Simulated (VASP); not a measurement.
# How long does r²SCAN take for Ba4Al8O4?

The system is an interface cell of composition Ba4Al8O4. A run at the r²SCAN+rVV10 level (16 atoms, 10×10×1 k mesh) needed 1.9 h in VASP, with 1 MPI rank on an Intel Xeon.

Starting cell: 16 atoms, edges of 3.843, 3.843 and 29.642 Å, angles of 90°. Relaxation of the atoms, run with VASP 6.6.1. Settings: plane waves to 520 eV with PAW (Al, Ba_sv, O); a 10×10×1 k mesh; no spin polarisation. LDA took 3.4 h with 1 MPI rank on an Intel Xeon. Result: no gap.

Another structure of this composition: 16 atoms, edges of 3.902, 3.902 and 29.771 Å, angles of 90°. Single point with forces and stress, run with VASP 6.6.1. Settings: plane waves to 580 eV with PAW (Al, Ba_sv, O); a 10×10×1 k mesh; no spin polarisation. r²SCAN+rVV10 took 1.9 h with 1 MPI rank on an Intel Xeon. Result: no gap, largest force 0.201 eV/Å.

The time of r²SCAN+rVV10 includes a first step with PBE, which took 29 min.

Each step of the r²SCAN+rVV10 run was launched with `mpirun -np 1 vasp_std > vasp.out`.

Each time is the wall time of a single run on a shared host, where other jobs can slow it. Results belong to these settings; their convergence is not shown here.
